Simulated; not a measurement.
# CH4ClNOSi at 8 levels of theory: results, times and hardware

CH4ClNOSi (SMILES O[Si]1(Cl)CN1) has 9 atoms, and is taken here as neutral and with spin multiplicity 1. A run at the CCSD(T)/def2-TZVPP level (233 basis functions) finished in 84 s, on 4 threads of an Arm Neoverse V2. Every run below took under five minutes.

Neighbour distances include: Si–Cl 2.05 Å, Si–O 1.62 Å, Si–N 1.66 Å, Si–C 1.81 Å. Single points, computed with an electronic-structure code. Hardware for each run: 4 threads of an Arm Neoverse V2.

| Method | Basis | Energy (hartree) | Correlation energy (hartree) | HOMO–LUMO gap (eV) | Dipole (D) | Wall time | Notes |
| --- | --- | --- | --- | --- | --- | --- | --- |
| PBE-D4 | def2-TZVPP (233 functions) | −919.83053 | – | 5.03 | 0.70 | 1.9 s | also forces |
| r²SCAN-D4 | def2-TZVPP (233 functions) | −920.21453 | – | 5.76 | 0.73 | 3.6 s | also forces |
| B3LYP-D4 | def2-TZVPP (233 functions) | −920.40270 | – | 6.78 | 0.83 | 3.3 s | also forces |
| PBE0-D4 | def2-TZVPP (233 functions) | −919.90062 | – | 7.34 | – | 2.2 s |  |
| ωB97X-V | def2-TZVPP (233 functions) | −920.18786 | – | 11.82 | – | 6.0 s |  |
| B2PLYP | def2-TZVPP (233 functions) | −919.98135 | – | – | – | 3.8 s | 13 frozen orbitals |
| MP2 | def2-QZVPP (431 functions) | −919.13464 | −0.99041 | – | – | 13 s | 13 frozen orbitals |
| CCSD(T) | def2-TZVPP (233 functions) | −919.10311 | −0.98927 | – | – | 84 s | 13 frozen orbitals |

With matching settings and hardware, r²SCAN-D4/def2-TZVPP took about 1.9 times as long as PBE-D4/def2-TZVPP, and B3LYP-D4/def2-TZVPP about 1.8 times. No ratio to PBE-D4/def2-TZVPP is drawn for the other higher levels, since the runs differ in settings.

The CCSD(T)/def2-TZVPP run was launched with `dft run in.yaml --threads 4 --pin off --events-out ev --progress --plain --max-ram 10444MiB`.

Times are wall-clock times, each measured once on a host shared with other jobs, which makes it rough. The program was a development build of December 2026, and later builds may differ in speed. Unless noted, its times include a search for a lower state from other starts. The results hold for the settings shown, and need not be converged.
